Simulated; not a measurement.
# How long does MP2 take for Na13?

Na13 has 13 atoms, and is taken here with a charge of +1 and with spin multiplicity 1. A run at the MP2/def2-SVP level (195 basis functions) took 62 s, on 4 threads of an Intel Xeon at 2.5 GHz, building on an earlier run. Every run below took under five minutes.

Neighbour distances: Na–Na 3.28 to 3.86 Å. Single points, run with an electronic-structure code. Settings: no search from other starts; started from an earlier run. Each one ran with 4 threads of an Intel Xeon at 2.5 GHz.

| Method | Basis | Energy (hartree) | Correlation energy (hartree) | HOMO–LUMO gap (eV) | Wall time | Notes |
| --- | --- | --- | --- | --- | --- | --- |
| PBE | def2-TZVP (416 functions) | −2108.27622 | – | 0.20 | 59 s |  |
| r²SCAN | def2-TZVP (416 functions) | −2109.34346 | – | 0.29 | 2.0 min | also forces |
| PBE0 | def2-TZVP (416 functions) | −2108.44859 | – | 0.95 | 3.0 min | also forces |
| r²SCAN0 | def2-TZVP (416 functions) | −2109.24972 | – | 0.99 | 2.3 min |  |
| PBE-QIDH | def2-TZVP (416 functions) | −2107.95740 | – | – | 2.3 min | 13 frozen orbitals |
| MP2 | def2-SVP (195 functions) | −2103.44710 | −0.21085 | – | 62 s | 13 frozen orbitals |

No ratio to PBE/def2-TZVP is drawn for the higher levels, because of different settings or a start from an earlier run.

The MP2/def2-SVP run was launched with `dft run in.yaml --threads 4 --pin off --events-out ev --progress --plain --max-ram 9574MiB`.

Each time is the wall time of a single run on a host shared with other jobs, which makes it rough. The program was a development build of December 2026, and later builds may differ in speed. Results belong to these settings; their convergence is not shown here.
